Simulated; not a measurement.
# How long does r²SCAN take for C2H3BF?

C2H3BF (SMILES F[BH-]1[CH][CH+]1) has 7 atoms, and is taken here as neutral and with spin multiplicity 2. A run at the r²SCAN-D4/def2-SVP level (71 basis functions) needed 2.7 s, on 1 thread of an Arm Neoverse V1.

Neighbour distances include: B–F 1.36 Å, C–C 1.27 Å, B–C 1.67 Å, C–H 1.06 Å. Single points, computed with an electronic-structure code. Settings: unrestricted. Each run used 1 thread of an Arm Neoverse V1.
- r²SCAN-D4 (def2-SVP, 71 functions; no search from other starts): 2.7 s; energy −202.37667 hartree
- HF (STO-3G, 23 functions): 0.30 s; energy −198.84838 hartree

No ratio is drawn from the two times, since the runs differ in settings.

The r²SCAN-D4/def2-SVP run was launched with `dft run input.yaml --threads 1 --pin off --max-ram 2610MiB --events-out events.jsonl --progress --plain --runs-dir runs`.

Each time is the wall time of a single run on a host shared with other jobs, which makes it rough. The times of the program are those of a development build of December 2026. Unless noted, its times include a search for a lower state from other starts. Results belong to these settings; their convergence is not shown here.
